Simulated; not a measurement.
# GeHSe at 13 levels of theory: results, times and hardware

GeHSe has 3 atoms, and is taken here with a charge of +1 and with spin multiplicity 1. A run at the CCSD(T)/def2-QZVPP level (208 basis functions) finished in 24 s, on 1 thread of an Arm Neoverse V2. Every run below took under a minute.

Neighbour distances: Ge–Se 2.34 Å, Se–H 1.48 Å. Single points, run with an electronic-structure code.

| Method | Basis | Energy (hartree) | Correlation energy (hartree) | HOMO–LUMO gap (eV) | Wall time | Hardware | Notes |
| --- | --- | --- | --- | --- | --- | --- | --- |
| LDA | cc-pVDZ (59 functions) | −4472.22623 | – | – | 1.2 s | 1 thread, AMD EPYC 7R13 (Zen 3) |  |
| PBE | cc-pVDZ (59 functions) | −4478.14796 | – | 2.23 | 1.4 s | 1 thread, AMD EPYC 7R13 (Zen 3) |  |
| r²SCAN | cc-pVDZ (59 functions) | −4478.78708 | – | – | 2.5 s | 1 thread, AMD EPYC 7R13 (Zen 3) |  |
| HF | cc-pVDZ (59 functions) | −4475.47392 | – | – | 3.8 s | 1 thread, AMD EPYC 7R13 (Zen 3) | unrestricted |
| B3LYP | cc-pVDZ (59 functions) | −4478.90253 | – | – | 1.9 s | 1 thread, AMD EPYC 7R13 (Zen 3) |  |
| PBE0 | cc-pVDZ (59 functions) | −4478.26966 | – | 4.02 | 1.8 s | 1 thread, AMD EPYC 7R13 (Zen 3) |  |
| ωB97M-V | cc-pVDZ (59 functions) | −4478.56779 | – | 8.03 | 6.5 s | 1 thread, AMD EPYC 7R13 (Zen 3) |  |
| B2PLYP | cc-pVDZ (59 functions) | −4477.97832 | – | – | 2.8 s | 1 thread, AMD EPYC 7R13 (Zen 3) | 28 frozen orbitals |
| RPA@PBE | cc-pVDZ (59 functions) | −4475.76202 | −0.32172 | – | 2.3 s | 1 thread, AMD EPYC 7R13 (Zen 3) | 28 frozen orbitals |
| CCSD(T) | cc-pVDZ (59 functions) | −4475.68413 | −0.21021 | – | 2.0 s | 1 thread, AMD EPYC 7R13 (Zen 3) | 28 frozen orbitals |
| CCSD(T) | def2-QZVPP (208 functions) | −4475.90467 | −0.27677 | – | 24 s | 1 thread, Arm Neoverse V2 | 28 frozen orbitals |
| BCCD(T) | cc-pVDZ (59 functions) | −4475.68410 | −0.21018 | – | 1.9 s | 1 thread, AMD EPYC 7R13 (Zen 3) | 28 frozen orbitals |
| CCSDT(Q) | cc-pVDZ (59 functions) | −4475.68606 | −0.21213 | – | 6.0 s | 1 thread, AMD EPYC 7R13 (Zen 3) | 28 frozen orbitals |
| CCSDTQ | cc-pVDZ (59 functions) | −4475.68595 | −0.21202 | – | 15 s | 1 × NVIDIA H100 + 2 threads, AMD EPYC 7R13 (Zen 3) | 28 frozen orbitals |

On like hardware and at like settings, RPA@PBE/cc-pVDZ took about 1.7 times as long as PBE/cc-pVDZ, CCSD(T)/cc-pVDZ about 1.4 times and CCSDT(Q)/cc-pVDZ about 4.3 times. No ratio to PBE/cc-pVDZ is drawn for CCSD(T)/def2-QZVPP or CCSDTQ/cc-pVDZ, since the runs differ in hardware or settings. CCSDTQ/cc-pVDZ lies 1.82 millihartree below CCSD(T)/cc-pVDZ. A busy host probably lengthened the run of CCSDTQ/cc-pVDZ.

The CCSD(T)/def2-QZVPP run was launched with `dft run in.yaml --threads 1 --pin off --events-out ev --progress --plain --max-ram 2393MiB`.

Each time is the wall time of a single run on a shared host, where other jobs can slow it. Other jobs may have used the GPU too. The program was a development build of December 2026, and later builds may differ in speed. Unless noted, its times include a search for a lower state from other starts. Results belong to these settings; their convergence is not shown here.
